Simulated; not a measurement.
# BSiNH6OF2: results and run times by method

BSiNH6OF2 has 12 atoms, and is taken here as neutral and with spin multiplicity 1. A geometry optimisation at the PBE0-D4/def2-SVP level (118 basis functions) finished in 40 s, on 4 threads of an Arm Neoverse V2. Every run below took under a minute.

Neighbour distances at the start include: Si–O 1.67 Å, B–F 1.32 Å, B–O 1.38 Å, Si–H 1.49 Å. No bond of normal length joins BSiH3OF2 and NH3, which come within 2.22 Å. Geometry optimisation, run with an electronic-structure code. Settings: def2-SVP (118 functions). PBE0-D4 took 40 s on 4 threads of an Arm Neoverse V2. Result: energy −646.99668 hartree, dipole 5.73 D.

Neighbour distances at the start include: Si–O 1.70 Å, B–F 1.33 to 1.34 Å, B–O 1.43 Å, Si–H 1.50 Å. No bond of normal length joins BSiH3OF2 and NH3, which come within 2.27 Å. Geometry optimisation, computed with an electronic-structure code. Settings: def2-SVP (118 functions). PBE took 27 s on 2 threads of an AMD EPYC 9R45 (Zen 5). Result: energy −646.91565 hartree, dipole 2.18 D.

The PBE0-D4 run was launched with `dft run input.yaml --threads 4 --pin off --max-ram 5120MiB --backend cpu --events-out ev --progress --plain --runs-dir out`.

Times are wall-clock times, each measured once on a shared host, where other jobs can slow it. The times of the program are those of a development build of December 2026. Unless noted, its times include a search for a lower state from other starts. The results hold for the settings shown, and need not be converged.
